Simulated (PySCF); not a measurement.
How long does B2PLYP take for C3H4S3?

C3H4S3 has 10 atoms, and is taken here with a charge of +1 and with spin multiplicity 2. A run at the B2PLYP/6-31G* level (104 basis functions) took 1.7 min in PySCF, on 1 thread of an Arm Neoverse V2. Every run below took under five minutes.

Neighbour distances: C–S 1.62 to 1.83 Å, C–C 1.51 Å, C–H 1.09 Å. Single points, run with PySCF 2.14.0. Settings: unrestricted.

Method  Basis                   Energy (hartree)  Wall time  Hardware                   Notes
BLYP    6-31G* (104 functions)  −1310.86966       1.7 min    1 thread, Arm Neoverse V1
PBE     6-31G* (104 functions)  −1310.27463       95 s       1 thread, Arm Neoverse V1
M06-L   6-31G* (104 functions)  −1310.90582       3.6 min    1 thread, Arm Neoverse V1
r²SCAN  6-31G* (104 functions)  −1310.78904       3.6 min    1 thread, Arm Neoverse V1
HF      3-21G (74 functions)    −1301.66326       1.6 s      1 thread, Arm Neoverse V2
B3LYP   6-31G* (104 functions)  −1310.97491       1.7 min    1 thread, Arm Neoverse V1
PBE0    6-31G* (104 functions)  −1310.38052       1.7 min    1 thread, Arm Neoverse V1
ωB97X   6-31G* (104 functions)  −1310.88055       3.7 min    1 thread, Arm Neoverse V1
B2PLYP  6-31G* (104 functions)  −1310.37215       1.7 min    1 thread, Arm Neoverse V2  18 frozen orbitals

At the same numerical settings on the same kind of machine, M06-L/6-31G* took about 2.3 times as long as PBE/6-31G*, and PBE0/6-31G* about 1.1 times. No ratio to PBE/6-31G* is drawn for r²SCAN/6-31G*, ωB97X/6-31G* or B2PLYP/6-31G*, because of different hardware or possibly different loads on the hosts.

The B2PLYP/6-31G* run was launched with:
    OMP_NUM_THREADS=1 python input.py

Times are wall-clock times, each measured once on a host shared with other jobs, which makes it rough. Results belong to these settings; their convergence is not shown here.
